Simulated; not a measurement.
# How long does RPA@PBE take for Cd13Te12Cl2?

Cd13Te12Cl2 has 27 atoms, and is taken here as neutral and with spin multiplicity 1. A run at the RPA@PBE/def2-SVP level (751 basis functions) took 19 s, on one NVIDIA H100 GPU and 11 threads of an AMD EPYC 7R13 (Zen 3), building on an earlier run.

Neighbour distances: Cd–Te 2.67 to 3.02 Å, Cd–Cd 3.39 to 3.46 Å, Cd–Cl 2.55 Å. Single points, run with an electronic-structure code. Settings: no search from other starts; core potential; started from an earlier run. Hardware for each run: one NVIDIA H100 GPU and 11 threads of an AMD EPYC 7R13 (Zen 3).

| Method | Basis | Energy (hartree) | Correlation energy (hartree) | HOMO–LUMO gap (eV) | Wall time | Notes |
| --- | --- | --- | --- | --- | --- | --- |
| PBE-D4 | def2-SVP (751 functions) | −6317.78287 | – | 1.24 | 6.0 s | density fitting |
| r²SCAN-D4 | def2-TZVP (1194 functions) | −6321.05854 | – | 1.56 | 11 s | density fitting |
| PBE0-D4 | def2-SVP (751 functions) | −6317.98683 | – | 2.68 | 8.5 s | density fitting |
| MP2 | def2-SVP (751 functions) | −6299.32447 | −6.63135 | – | 15 s | 58 frozen orbitals |
| RPA@PBE | def2-SVP (751 functions) | −6301.27150 | −9.05219 | – | 19 s | 58 frozen orbitals |

No ratio to PBE-D4/def2-SVP is drawn for the higher levels, because of different settings or a start from an earlier run.

The RPA@PBE/def2-SVP run was launched with `dft run in.yaml --threads 11 --pin off --events-out ev --progress --plain --max-ram 174080MiB --backend cuda --devices 0, --max-vram 75GiB`.

Each time is the wall time of a single run on a shared host, where other jobs can slow it. The program was a development build of December 2026, and later builds may differ in speed. The results hold for the settings shown, and need not be converged.
